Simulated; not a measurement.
What r²SCAN and CCSD(T) cost for C5H6FN3

C5H6FN3 (SMILES Cc1ncnc(CF)n1) has 15 atoms, and is taken here as neutral and with spin multiplicity 1. A run at the CCSD(T)/def2-SVP level (156 basis functions) needed 62 s, on 4 threads of an Arm Neoverse V1. Every run below took under five minutes.

Neighbour distances: C–F 1.36 Å, C–N 1.33 to 1.34 Å, C–C 1.50 to 1.51 Å, C–H 1.10 to 1.11 Å. Single points, run with an electronic-structure code. Hardware for each run: 4 threads of an Arm Neoverse V1.

Method   Basis                       Energy (hartree)  Correlation energy (hartree)  Wall time  Notes
MP2      def2-TZVPP (363 functions)  −457.42377        −1.62245                      12 s       9 frozen orbitals
CCSD(T)  def2-SVP (156 functions)    −456.67819        −1.40511                      62 s       9 frozen orbitals

No cost ratio is given, since the runs differ in settings.

Another geometry was used too. Neighbour distances: C–F 1.37 Å, C–N 1.32 to 1.33 Å, C–C 1.48 to 1.51 Å, C–H 1.08 to 1.09 Å. Single point, computed with an electronic-structure code. Settings: def2-SVP (156 functions); no search from other starts. r²SCAN-D4 took 2.4 s on 4 threads of an Arm Neoverse V1. Result: energy −457.64722 hartree.

The CCSD(T)/def2-SVP run was launched with:
    dft run input.yaml --threads 4 --pin off --max-ram 7830MiB --events-out events.jsonl --progress --plain --runs-dir runs

Each time is the wall time of a single run on a shared host, where other jobs can slow it. The program was a development build of December 2026, and later builds may differ in speed. Unless noted, its times include a search for a lower state from other starts. Results belong to these settings; their convergence is not shown here.
